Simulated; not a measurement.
# The cost of calculations on C8H32Al2P2Si4

C8H32Al2P2Si4 has 48 atoms, and is taken here with a charge of +1 and with spin multiplicity 2. A run at the HSE06-D4/def2-TZVP level (736 basis functions) took 10 s, on one NVIDIA H100 GPU and 2 threads of an AMD EPYC 7R13 (Zen 3), building on an earlier run.

Neighbour distances include: Si–P 2.25 Å, Al–P 2.46 to 2.48 Å, Al–C 1.98 to 1.99 Å, C–C 1.54 Å. Single points, computed with an electronic-structure code. Settings: def2-TZVP (736 functions); unrestricted; no search from other starts; density fitting. Each one ran with one NVIDIA H100 GPU and 2 threads of an AMD EPYC 7R13 (Zen 3).

| Method | Energy (hartree) | Wall time | Notes |
| --- | --- | --- | --- |
| PBE-D4 | −2648.06678 | 9.5 s | started from an earlier run |
| HSE06-D4 | −2648.26860 | 10 s | started from an earlier run |
| PBE0-D4 | −2648.34404 | 13 s |  |

No ratio to PBE-D4 is drawn for HSE06-D4 or PBE0-D4, because of different settings or a start from an earlier run.

The HSE06-D4 run was launched with `dft run in.yaml --threads 2 --pin off --events-out ev --progress --plain --max-ram 32768MiB --backend cuda --devices 0, --max-vram 18GiB`.

Each time is the wall time of a single run on a shared host, where other jobs can slow it. Other jobs may have used the GPU too. The program was a development build of December 2026, and later builds may differ in speed. Results belong to these settings; their convergence is not shown here.
